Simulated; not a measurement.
C2H8O: results and run times by method

C2H8O (SMILES C.CO) has 11 atoms, and is taken here as neutral and with spin multiplicity 1. A run at the CCSD(T)/def2-TZVPPD level (250 basis functions) finished in 22 s, on 4 threads of an Intel Xeon 6975P-C (Granite Rapids).

Neighbour distances: C–O 1.41 Å, O–H 0.96 Å, C–H 1.09 to 1.10 Å. No bond of normal length joins CH4O and CH4, which come within 2.35 Å. Single points, run with an electronic-structure code. Hardware for each run: 4 threads of an Intel Xeon 6975P-C (Granite Rapids).

Method     Basis                        Energy (hartree)  Correlation energy (hartree)  HOMO–LUMO gap (eV)  Wall time  Notes
BLYP-D4    def2-TZVPPD (250 functions)  −156.24610        –                             –                   0.90 s
PBE-D4     def2-TZVPPD (250 functions)  −156.10322        –                             –                   1.2 s
B97M-V     def2-TZVPPD (250 functions)  −156.27998        –                             –                   2.6 s
r²SCAN-D4  def2-TZVPPD (250 functions)  −156.21097        –                             –                   1.7 s
HF         STO-3G (23 functions)        −153.27257        –                             –                   0.05 s
B3LYP-D4   def2-TZVPPD (250 functions)  −156.32514        –                             –                   1.1 s
PBE0-D4    def2-TZVPPD (250 functions)  −156.12100        –                             7.98                1.4 s
ωB97M-V    def2-TZVPPD (250 functions)  −156.21442        –                             –                   2.5 s
B2PLYP     def2-TZVPPD (250 functions)  −156.17336        –                             –                   2.0 s      3 frozen orbitals
MP2        def2-QZVPPD (456 functions)  −155.98853        −0.67149                      –                   8.0 s      3 frozen orbitals
CCSD(T)    def2-TZVPPD (250 functions)  −156.00054        −0.69082                      –                   22 s       3 frozen orbitals

On like hardware and at like settings, ωB97M-V/def2-TZVPPD took about 2.0 times as long as PBE-D4/def2-TZVPPD, B2PLYP/def2-TZVPPD about 1.6 times and CCSD(T)/def2-TZVPPD about 18 times. No ratio to PBE-D4/def2-TZVPPD is drawn for MP2/def2-QZVPPD, since the runs differ in settings.

The CCSD(T)/def2-TZVPPD run was launched with:
    dft run in.yaml --threads 4 --pin off --events-out ev --progress --plain --max-ram 9574MiB

Each time is the wall time of a single run on a host shared with other jobs, which makes it rough. The times of the program are those of a development build of December 2026. Unless noted, its times include a search for a lower state from other starts. The results hold for the settings shown, and need not be converged.
